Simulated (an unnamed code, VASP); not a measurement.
# MoB2 at 2 levels of theory: results, times and hardware

The system is a crystal of composition MoB2. A run at the r²SCAN level (3 atoms, 13×13×11 k mesh) took 1.8 min in VASP, with 1 MPI rank on an Intel Xeon 6975P-C (Granite Rapids).

Starting cell: 3 atoms, space group P6/mmm, edges of 3.029, 3.029 and 3.327 Å, angles of 90°, 90° and 120°, 8.81 Å³ per atom. Relaxation of cell and atoms, computed with the unnamed code. Settings: plane waves to 420 eV with PAW; an 18×18×14 k mesh; no spin polarisation; PBE. Result: relaxed volume 8.81 Å³/atom, no gap.

A busy host probably lengthened the run of PBE.

Another cell: 3 atoms, space group P6/mmm, edges of 3.042, 3.042 and 3.058 Å, angles of 90°, 90° and 60°, 8.17 Å³ per atom. Single point with forces and stress, computed with VASP 6.6.1. Settings: plane waves to 550 eV with PAW (B, Mo_sv); a 13×13×11 k mesh; no spin polarisation. r²SCAN took 1.8 min with 1 MPI rank on an Intel Xeon 6975P-C (Granite Rapids). Result: no gap, pressure 23.6 GPa.

The time of r²SCAN includes a first step with PBE, which took 29 s.

Each step of the r²SCAN run was launched with `mpirun -np 1 vasp_std > vasp.out`.

Times are wall-clock times, each measured once on a host shared with other jobs, which makes it rough. The results hold for the settings shown, and need not be converged.
